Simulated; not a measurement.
# Timings for SrIn2Te4: PBEsol and PBE0

The system is a crystal of composition SrIn2Te4. A run at the PBE0 level (14 atoms, 4×4×2 k mesh) finished in 6.7 min, on 4 threads of an Intel Xeon 6975P-C (Granite Rapids). Every run below took under ten minutes.

Cell: 14 atoms, space group Cccm, edges of 6.809, 6.809 and 11.743 Å, angles of 90°, 90° and 117.1°, 34.62 Å³ per atom. Single points with forces, stress, DOS, Bader charges, populations and fields on a grid, computed with an electronic-structure code. Settings: plane waves to 420 eV with PAW (an earlier set); no spin polarisation. Each one ran with 4 threads of an Intel Xeon 6975P-C (Granite Rapids).

| Method | k mesh | Gap (eV) | Pressure (GPa) | Largest force (eV/Å) | Wall time | Notes |
| --- | --- | --- | --- | --- | --- | --- |
| PBEsol | 6×6×4 | 0.81 | 0.0 | 0.012 | 83 s | also bands on a path |
| PBE0 | 4×4×2 | 2.12 | 0.9 | 0.260 | 6.7 min |  |

No ratio is drawn from the two times, since the runs differ in settings.

The PBE0 run was launched with `dft run input.yaml --threads 4 --pin off --max-ram 10240MiB --backend cpu --events-out ev --progress --plain --runs-dir out`.

Times are wall-clock times, each measured once on a shared host, where other jobs can slow it. The times of the program are those of a development build of December 2026. Gaps are read on the k mesh, which can miss the band edges. Results belong to these settings; their convergence is not shown here.
